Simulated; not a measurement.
C3H4ClGeNO at 3 levels of theory: results, times and hardware

C3H4ClGeNO (SMILES Clc1nc[c]([GeH3])o1) has 11 atoms, and is taken here as neutral and with spin multiplicity 1. A run at the CCSD(T)/def2-SVP level (140 basis functions) took 91 s, on 2 threads of an Intel Xeon at 2.5 GHz (Skylake/Cascade Lake). Every run below took under five minutes.

Neighbour distances include: Ge–C 1.95 Å, C–Cl 1.71 Å, C–O 1.35 to 1.38 Å, C–N 1.29 to 1.38 Å. Single points, computed with an electronic-structure code. Hardware for each run: 2 threads of an Intel Xeon at 2.5 GHz (Skylake/Cascade Lake).

Method   Basis                       Energy (hartree)  Correlation energy (hartree)  Wall time  Notes
MP2      def2-TZVPP (301 functions)  −2781.52003       −1.34265                      45 s       19 frozen orbitals
CCSD(T)  def2-SVP (140 functions)    −2780.63783       −1.16789                      91 s       19 frozen orbitals

No cost ratio is given, since the runs differ in settings.

Another geometry was used too. Neighbour distances include: Ge–C 1.93 Å, C–Cl 1.68 Å, C–O 1.34 to 1.37 Å, C–N 1.29 to 1.36 Å. Single point, run with an electronic-structure code. Settings: def2-SVP (140 functions); no search from other starts. r²SCAN-D4 took 6.3 s on 2 threads of an Intel Xeon at 2.5 GHz (Skylake/Cascade Lake). Result: energy −2783.11536 hartree, HOMO–LUMO gap 4.95 eV.

The CCSD(T)/def2-SVP run was launched with:
    dft run input.yaml --threads 2 --pin off --max-ram 5220MiB --events-out events.jsonl --progress --plain --runs-dir runs

Each time is the wall time of a single run on a shared host, where other jobs can slow it. The program was a development build of December 2026, and later builds may differ in speed. Unless noted, its times include a search for a lower state from other starts. The results hold for the settings shown, and need not be converged.
